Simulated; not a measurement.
# The cost of calculations on CH4AlO

CH4AlO has 7 atoms, and is taken here with a charge of +1 and with spin multiplicity 1. A run at the CCSD(T)/def2-TZVPP level (160 basis functions) took 16 s, on 2 threads of an Arm Neoverse V1. Every run below took under a minute.

Neighbour distances include: Al–C 2.08 Å, C–O 1.26 Å, Al–H 1.56 Å, O–H 0.98 Å. Single points, computed with an electronic-structure code. Settings: def2-TZVPP (160 functions). Hardware for each run: 2 threads of an Arm Neoverse V1.
- PBE-D4: 1.4 s; energy −357.60627 hartree
- r²SCAN-D4: 2.9 s; energy −357.78434 hartree
- B3LYP-D4: 1.9 s; energy −357.91104 hartree
- PBE0-D4: 2.0 s; energy −357.63184 hartree, HOMO–LUMO gap 5.23 eV
- ωB97M-V: 6.5 s; energy −357.81511 hartree
- CCSD(T) (7 frozen orbitals): 16 s; energy −357.22573 hartree, correlation energy −0.49637 hartree

With matching settings and hardware, r²SCAN-D4 took about 2.0 times as long as PBE-D4, ωB97M-V about 4.5 times and CCSD(T) about 11 times.

The CCSD(T) run was launched with `dft run in.yaml --threads 2 --pin off --events-out ev --progress --plain --max-ram 4352MiB`.

Times are wall-clock times, each measured once on a shared host, where other jobs can slow it. The times of the program are those of a development build of December 2026. Unless noted, its times include a search for a lower state from other starts. The results hold for the settings shown, and need not be converged.
